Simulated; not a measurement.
C7H5NS: results and run times by method

C7H5NS (SMILES C#Cc1ccncc1S) has 14 atoms, and is taken here as neutral and with spin multiplicity 1. A run at the CCSD(T)/def2-SVP level (155 basis functions) finished in 94 s, on 2 threads of an Arm Neoverse V1. Every run below took under five minutes.

Neighbour distances include: C–S 1.77 Å, C–N 1.33 to 1.34 Å, C–C 1.21 to 1.43 Å, S–H 1.35 Å. Single points, computed with an electronic-structure code. Hardware for each run: 2 threads of an Arm Neoverse V1.

Method   Basis                       Energy (hartree)  Correlation energy (hartree)  Wall time  Notes
MP2      def2-TZVPP (360 functions)  −721.47018        −1.45334                      29 s       13 frozen orbitals
CCSD(T)  def2-SVP (155 functions)    −720.80871        −1.28713                      94 s       13 frozen orbitals

No ratio is drawn from the two times, since the runs differ in settings.

Another geometry was used too. Neighbour distances include: C–S 1.76 Å, C–N 1.32 Å, C–C 1.20 to 1.41 Å, S–H 1.34 Å. Single point, computed with an electronic-structure code. Settings: def2-SVP (155 functions); no search from other starts. r²SCAN-D4 took 5.1 s on 2 threads of an Arm Neoverse V1. Result: energy −722.04563 hartree, HOMO–LUMO gap 3.48 eV.

The CCSD(T)/def2-SVP run was launched with:
    dft run input.yaml --threads 2 --pin off --max-ram 5220MiB --events-out events.jsonl --progress --plain --runs-dir runs

Each time is the wall time of a single run on a shared host, where other jobs can slow it. The times of the program are those of a development build of December 2026. Unless noted, its times include a search for a lower state from other starts. The results hold for the settings shown, and need not be converged.
